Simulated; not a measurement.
# The cost of calculations on LuLa5O9

The system is a crystal of composition LuLa5O9. A run at the HSE06 level (15 atoms, 4×4×2 k mesh) finished in 2.3 min, on one NVIDIA H100 GPU and 2 threads of an AMD EPYC 7R13 (Zen 3).

Cell: 15 atoms, space group Cm, edges of 7.587, 7.587 and 9.112 Å, angles of 100.6°, 100.6° and 28.2°, 16.22 Å³ per atom. Single points with forces, stress and bands on a path, run with an electronic-structure code. Settings: no spin polarisation. Each one ran with one NVIDIA H100 GPU and 2 threads of an AMD EPYC 7R13 (Zen 3).

| Method | Basis | k mesh | Gap (eV) | Pressure (GPa) | Largest force (eV/Å) | Wall time | Notes |
| --- | --- | --- | --- | --- | --- | --- | --- |
| PBE | PAW, 420 eV | 8×8×4 | 3.37 | 1.6 | 0.152 | 16 s | also fields on a grid |
| r²SCAN | PAW, 500 eV | 8×8×4 | 3.79 | 0.0 | 0.004 | 18 s |  |
| HSE06 | PAW, 420 eV | 4×4×2 | 4.87 | −0.8 | 0.158 | 2.3 min |  |
| PBE0 | PAW, 420 eV | 4×4×2 | 5.62 | −0.7 | 0.152 | 2.6 min |  |

No ratio to PBE is drawn for r²SCAN, HSE06 or PBE0, since the runs differ in settings.

Starting cell: 15 atoms, space group Cm, edges of 7.634, 7.634 and 9.150 Å, angles of 100.9°, 100.9° and 28.1°, 16.44 Å³ per atom. Relaxation of cell and atoms, computed with an electronic-structure code. Further output: fields on a grid. Settings: plane waves to 500 eV with PAW; a 6×6×4 k mesh; no spin polarisation. r²SCAN took 57 s on one NVIDIA H100 GPU and 2 threads of an AMD EPYC 7R13 (Zen 3). Result: relaxed volume 16.22 Å³/atom, gap 3.79 eV.

Times are wall-clock times, each measured once on a host shared with other jobs, which makes it rough. Other jobs may have used the GPU too. The times of the program are those of a development build of December 2026. Gaps are read on the k mesh, which can miss the band edges. The results hold for the settings shown, and need not be converged.
